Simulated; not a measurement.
K2ZrO3 at 2 levels of theory: results, times and hardware

The system is a crystal of composition K2ZrO3. A run at the r²SCAN level (12 atoms, 6×6×4 k mesh) finished in 32 s, on 1 thread of an Intel Xeon 6975P-C (Granite Rapids). Every run below took under a minute.

Cell: 12 atoms, space group C2/m, edges of 5.924, 5.924 and 6.590 Å, angles of 98.9°, 98.9° and 119.9°, 15.89 Å³ per atom. Single points with forces and stress, run with an electronic-structure code. Settings: no spin polarisation. Hardware for each run: 1 thread of an Intel Xeon 6975P-C (Granite Rapids).

Method  Basis        k mesh  Gap (eV)  Pressure (GPa)  Largest force (eV/Å)  Wall time
PBE     PAW, 420 eV  4×4×2   4.07      0.0             0.004                 5.6 s
r²SCAN  PAW, 500 eV  6×6×4   4.55      −2.5            0.126                 32 s

No ratio is drawn from the two times, since the runs differ in settings.

The r²SCAN run was launched with:
    dft run input.yaml --threads 1 --pin off --max-ram 2560MiB --backend cpu --events-out ev --progress --plain --runs-dir out

Each time is the wall time of a single run on a shared host, where other jobs can slow it. The times of the program are those of a development build of December 2026. Gaps are read on the k mesh, which can miss the band edges. The results hold for the settings shown, and need not be converged.
